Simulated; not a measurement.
C5H8BFO3 at 11 levels of theory: results, times and hardware

C5H8BFO3 (SMILES CC1=CC(C)=[O+][B-](O)(F)O1) has 18 atoms, and is taken here as neutral and with spin multiplicity 1. A run at the CCSD(T)/def2-TZVPP level (422 basis functions) took 24 s, on one NVIDIA H100 GPU and 4 threads of an AMD EPYC 7R13 (Zen 3). Every run below took under a minute.

Neighbour distances include: C–O 1.28 Å, B–F 1.37 Å, B–O 1.39 to 1.54 Å, C–C 1.39 to 1.49 Å. Single points, run with an electronic-structure code. Hardware for each run: one NVIDIA H100 GPU and 4 threads of an AMD EPYC 7R13 (Zen 3).

Method      Basis                       Energy (hartree)  Correlation energy (hartree)  HOMO–LUMO gap (eV)  Dipole (D)  Wall time  Notes
BLYP-D4     def2-TZVPP (422 functions)  −546.00924        –                             3.56                –           2.8 s
revPBE-D4   def2-TZVPP (422 functions)  −545.99226        –                             3.58                –           3.3 s
B97M-V      def2-TZVPP (422 functions)  −546.04442        –                             4.05                –           3.4 s
r²SCAN-D4   def2-TZVPP (422 functions)  −545.85054        –                             3.94                6.54        2.7 s      also forces
HSE06-D4    def2-TZVPP (422 functions)  −545.50354        –                             4.81                –           2.2 s
PBE0-D4     def2-TZVPP (422 functions)  −545.53120        –                             5.59                –           2.1 s
r²SCANh-D4  def2-TZVPP (422 functions)  −545.82169        –                             4.70                –           2.4 s
B2PLYP      def2-TZVPP (422 functions)  −545.72620        –                             –                   –           3.1 s      10 frozen orbitals
MP2         def2-QZVPP (810 functions)  −545.14136        −1.99350                      –                   –           6.0 s      10 frozen orbitals
RPA@PBE     def2-TZVPP (422 functions)  −545.90814        −2.90009                      –                   –           3.0 s      10 frozen orbitals
CCSD(T)     def2-TZVPP (422 functions)  −545.09406        −1.97018                      –                   –           24 s       10 frozen orbitals

No ratio to BLYP-D4/def2-TZVPP is drawn for the higher levels, because of different settings or a GPU on a shared host.

The CCSD(T)/def2-TZVPP run was launched with:
    dft run in.yaml --threads 4 --pin off --events-out ev --progress --plain --max-ram 63488MiB --backend cuda --devices 0, --max-vram 37GiB

Each time is the wall time of a single run on a host shared with other jobs, which makes it rough. Other jobs may have used the GPU too. The program was a development build of December 2026, and later builds may differ in speed. Unless noted, its times include a search for a lower state from other starts. Results belong to these settings; their convergence is not shown here.
